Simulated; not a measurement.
# What PBE and CCSD(T) cost for C2H4Li

C2H4Li has 7 atoms, and is taken here as neutral and with spin multiplicity 2. A run at the CCSD(T)/def2-TZVPP level (137 basis functions) needed 35 s, on 2 threads of an Arm Neoverse V2. Every run below took under a minute.

Neighbour distances: C–C 1.42 Å, Li–C 2.04 Å, C–H 1.09 Å. Single points, computed with an electronic-structure code. Settings: def2-TZVPP (137 functions); unrestricted. Each run used 2 threads of an Arm Neoverse V2.
- PBE-D4: 4.0 s; energy −85.97345 hartree
- r²SCAN-D4: 7.0 s; energy −86.05128 hartree
- B3LYP-D4: 6.5 s; energy −86.12603 hartree
- PBE0-D4: 3.2 s; energy −85.98838 hartree
- ωB97M-V: 11 s; energy −86.04653 hartree
- CCSD(T) (2 frozen orbitals): 35 s; energy −85.90573 hartree, correlation energy −0.42914 hartree

No ratio to PBE-D4 is drawn for the higher levels, because of different settings or searches for a lower state.

The CCSD(T) run was launched with `dft run in.yaml --threads 2 --pin off --events-out ev --progress --plain --max-ram 4352MiB`.

Times are wall-clock times, each measured once on a shared host, where other jobs can slow it. The times of the program are those of a development build of December 2026. Unless noted, its times include a search for a lower state from other starts. The results hold for the settings shown, and need not be converged.
